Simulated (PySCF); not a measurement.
The cost of calculations on C6H10BNO2

C6H10BNO2 has 20 atoms, and is taken here as neutral and with spin multiplicity 1. An NMR calculation at the PBE0/pcSseg-1 level (220 basis functions) finished in 84 s in PySCF, on 1 thread of an Arm Neoverse N1. Every run below took under five minutes.

Neighbour distances include: C–N 1.26 to 1.41 Å, B–O 1.36 to 1.37 Å, C–C 1.54 to 1.88 Å, B–C 1.57 Å. NMR calculations, computed with PySCF 2.14.0 (with in-house routines). Settings: pcSseg-1 (220 functions); density fitting. Each one ran with 1 thread of an Arm Neoverse N1.

Method     Mean C shielding (ppm)  Mean H shielding (ppm)  HOMO–LUMO gap (eV)  Wall time  Notes
CAM-B3LYP  115.4                   28.29                   9.38                1.8 min
PBE0       117.1                   27.82                   6.86                84 s       continuum solvent, water

No cost ratio is given, since the runs differ in settings.

Each time is the wall time of a single run on a host shared with other jobs, which makes it rough. Results belong to these settings; their convergence is not shown here.
